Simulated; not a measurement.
The cost of calculations on C20H12F6

C20H12F6 has 38 atoms, and is taken here with a charge of +1 and with spin multiplicity 2. A run at the PBE0-D4/def2-TZVP level (878 basis functions) needed 17 s, on one NVIDIA H100 GPU and 2 threads of an AMD EPYC 7R13 (Zen 3). Every run below took under a minute.

Neighbour distances: C–F 1.34 to 1.35 Å, C–C 1.39 to 1.50 Å, C–H 1.09 Å. Single points, computed with an electronic-structure code. Settings: def2-TZVP (878 functions); unrestricted; no search from other starts; density fitting. Hardware for each run: one NVIDIA H100 GPU and 2 threads of an AMD EPYC 7R13 (Zen 3).

Method   Energy (hartree)  Wall time  Notes
PBE-D4   −1367.22862       14 s       started from an earlier run
PBE0-D4  −1367.26987       17 s

No cost ratio is given, since the runs differ in settings.

The PBE0-D4 run was launched with:
    dft run in.yaml --threads 2 --pin off --events-out ev --progress --plain --max-ram 32768MiB --backend cuda --devices 0, --max-vram 18GiB

Times are wall-clock times, each measured once on a host shared with other jobs, which makes it rough. Other jobs may have used the GPU too. The times of the program are those of a development build of December 2026. Results belong to these settings; their convergence is not shown here.
